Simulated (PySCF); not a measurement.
# Timings for LiH3ClF3: CAM-B3LYP and PBE0

LiH3ClF3 has 8 atoms, and is taken here as neutral and with spin multiplicity 1. An NMR calculation at the PBE0/pcSseg-2 level (214 basis functions) needed 18 s in PySCF, on 1 thread of an Intel Xeon Platinum 8488C (Sapphire Rapids). Every run below took under a minute.

Neighbour distances: Li–Cl 2.19 Å, Li–F 1.91 to 1.94 Å, F–H 0.93 to 1.02 Å. No bond of normal length joins LiH2ClF2 and HF, which come within 1.39 Å. TDDFT calculation with polarisability, run with PySCF 2.14.0 (with in-house routines). Settings: def2-SVPD (132 functions); density fitting. CAM-B3LYP (6 singlets and 2 triplets) took 10 s on 1 thread of an Intel Xeon Platinum 8488C (Sapphire Rapids). Result: lowest singlet excitation 6.70 eV, HOMO–LUMO gap 9.02 eV.

The geometry is the same as above. NMR calculation with field gradients, run with PySCF 2.14.0 (with in-house routines). Settings: pcSseg-2 (214 functions); density fitting. PBE0 took 18 s on 1 thread of an Intel Xeon Platinum 8488C (Sapphire Rapids). Result: mean H shielding 20.62 ppm, HOMO–LUMO gap 7.16 eV.

Each time is the wall time of a single run on a host shared with other jobs, which makes it rough. The results hold for the settings shown, and need not be converged.
